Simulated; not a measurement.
# What BLYP and r²SCAN50 cost for C4H2F2Si

C4H2F2Si (SMILES C#C[Si](F)(F)C#C) has 9 atoms, and is taken here as neutral and with spin multiplicity 3, which need not be its ground state. A run at the r²SCAN50-D3(BJ)/def2-mTZVPP level (161 basis functions) took 5.6 min, on 4 threads of an Arm Neoverse V2.

Neighbour distances: Si–F 1.58 Å, Si–C 1.80 Å, C–C 1.20 Å, C–H 1.07 Å. Single points, run with an electronic-structure code. Settings: restricted open-shell. Hardware for each run: 4 threads of an Arm Neoverse V2.
- BLYP-D3(BJ) (def2-SVPD, 166 functions): 44 s; energy −642.23296 hartree
- r²SCAN50-D3(BJ) (def2-mTZVPP, 161 functions): 5.6 min; energy −642.49128 hartree

No ratio is drawn from the two times, since the runs differ in settings.

The r²SCAN50-D3(BJ)/def2-mTZVPP run was launched with `dft run in.yaml --threads 4 --pin off --events-out ev --progress --plain --max-ram 10444MiB`.

Times are wall-clock times, each measured once on a host shared with other jobs, which makes it rough. The times of the program are those of a development build of December 2026. Unless noted, its times include a search for a lower state from other starts. The results hold for the settings shown, and need not be converged.
